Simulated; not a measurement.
# C2H7Cl3O3W: results and run times by method

C2H7Cl3O3W (SMILES C[O][W]([OH])([Cl])([Cl])([Cl])[O]C) has 16 atoms, and is taken here as neutral and with spin multiplicity 1. A run at the CCSD(T)/def2-TZVPP level (435 basis functions) took 35 s, on one NVIDIA H100 GPU and 4 threads of an AMD EPYC 7R13 (Zen 3).

Neighbour distances include: W–Cl 2.34 to 2.36 Å, W–O 1.84 to 1.86 Å, C–O 1.39 Å, O–H 0.96 Å. Single points, computed with an electronic-structure code. Settings: core potential. Each run used one NVIDIA H100 GPU and 4 threads of an AMD EPYC 7R13 (Zen 3).

| Method | Basis | Energy (hartree) | Correlation energy (hartree) | HOMO–LUMO gap (eV) | Dipole (D) | Wall time | Notes |
| --- | --- | --- | --- | --- | --- | --- | --- |
| LDA | def2-TZVPP (435 functions) | −1747.33474 | – | 2.48 | – | 3.2 s |  |
| revPBE-D4 | def2-TZVPP (435 functions) | −1753.99264 | – | 2.53 | – | 3.6 s |  |
| B97M-V | def2-TZVPP (435 functions) | −1753.80482 | – | 2.92 | – | 5.5 s |  |
| r²SCAN-D4 | def2-TZVPP (435 functions) | −1754.03014 | – | 2.82 | 1.21 | 5.5 s | also forces |
| HSE06-D4 | def2-TZVPP (435 functions) | −1753.38552 | – | 3.67 | – | 3.9 s |  |
| LC-ωPBE | def2-TZVPP (435 functions) | −1753.65445 | – | 9.16 | – | 2.6 s |  |
| PBE0-D4 | def2-TZVPP (435 functions) | −1753.42442 | – | 4.44 | – | 2.1 s |  |
| PBE-QIDH | def2-TZVPP (435 functions) | −1753.01944 | – | – | – | 3.6 s | 20 frozen orbitals |
| MP2 | def2-QZVPP (786 functions) | −1752.06766 | −2.37765 | – | – | 4.8 s | 20 frozen orbitals |
| RPA@PBE | def2-TZVPP (435 functions) | −1752.81830 | −3.33564 | – | – | 7.5 s | 20 frozen orbitals |
| CCSD(T) | def2-TZVPP (435 functions) | −1751.93554 | −2.29931 | – | – | 35 s | 20 frozen orbitals |

No ratio to LDA/def2-TZVPP is drawn for the higher levels, because of different settings or a GPU on a shared host.

The CCSD(T)/def2-TZVPP run was launched with `dft run in.yaml --threads 4 --pin off --events-out ev --progress --plain --max-ram 46080MiB --backend cuda --devices 0, --max-vram 37GiB`.

Times are wall-clock times, each measured once on a shared host, where other jobs can slow it. Other jobs may have used the GPU too. The program was a development build of December 2026, and later builds may differ in speed. Unless noted, its times include a search for a lower state from other starts. Results belong to these settings; their convergence is not shown here.
